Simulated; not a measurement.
# The cost of calculations on CH6LiNSi

CH6LiNSi has 10 atoms, and is taken here as neutral and with spin multiplicity 1. A run at the CCSD(T)/def2-TZVPP level (207 basis functions) took 69 s, on 2 threads of an Arm Neoverse V2. Every run below took under five minutes.

Neighbour distances include: Si–N 1.76 Å, C–N 1.27 Å, Li–N 2.02 Å, Si–H 1.48 to 1.49 Å. Single points, computed with an electronic-structure code. Settings: def2-TZVPP (207 functions). Each run used 2 threads of an Arm Neoverse V2.

| Method | Energy (hartree) | Correlation energy (hartree) | HOMO–LUMO gap (eV) | Wall time | Notes |
| --- | --- | --- | --- | --- | --- |
| PBE-D4 | −393.18792 | – | – | 2.9 s |  |
| r²SCAN-D4 | −393.39537 | – | – | 6.0 s |  |
| B3LYP-D4 | −393.54085 | – | – | 2.9 s |  |
| PBE0-D4 | −393.22965 | – | 2.91 | 3.0 s |  |
| ωB97M-V | −393.40735 | – | – | 11 s |  |
| CCSD(T) | −392.82932 | −0.61686 | – | 69 s | 7 frozen orbitals |

On like hardware and at like settings, r²SCAN-D4 took about 2.1 times as long as PBE-D4, ωB97M-V about 3.7 times and CCSD(T) about 24 times.

The CCSD(T) run was launched with `dft run in.yaml --threads 2 --pin off --events-out ev --progress --plain --max-ram 4352MiB`.

Each time is the wall time of a single run on a host shared with other jobs, which makes it rough. The times of the program are those of a development build of December 2026. Unless noted, its times include a search for a lower state from other starts. Results belong to these settings; their convergence is not shown here.
